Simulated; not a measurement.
# Timings for CrAs2: PBE and r²SCAN

The system is a crystal of composition CrAs2. A relaxation of cell and atoms at the r²SCAN level (6 atoms, 9×9×4 k mesh) finished in 18 min, on 2 threads of an AMD EPYC 7R43 (Zen 3).

Starting cell: 6 atoms, space group C2/m, edges of 4.704, 4.704 and 7.406 Å, angles of 118.1°, 118.1° and 39.8°, 15.11 Å³ per atom. Relaxations of cell and atoms, run with an electronic-structure code.

| Method | Basis | k mesh | Relaxed volume (Å³/atom) | Gap (eV) | Net moment (μB) | Wall time | Hardware | Notes |
| --- | --- | --- | --- | --- | --- | --- | --- | --- |
| PBE | PAW, 420 eV | 12×12×6 | 15.39 | none | – | 48 s | 4 threads, Intel Xeon 6975P-C (Granite Rapids) | no spin polarisation |
| r²SCAN | PAW, 500 eV | 9×9×4 | 15.72 | none | 2.36 | 18 min | 2 threads, AMD EPYC 7R43 (Zen 3) | spin-polarised |

No cost ratio is given, since the runs differ in hardware and settings.

The r²SCAN run was launched with `dft run input.yaml --threads 2 --pin off --max-ram 5632MiB --backend cpu --events-out ev --progress --plain --runs-dir out`.

Times are wall-clock times, each measured once on a host shared with other jobs, which makes it rough. The times of the program are those of a development build of December 2026. With spin, its times can include a search for a lower state. Some runs may not have reached the lowest state. Results belong to these settings; their convergence is not shown here.
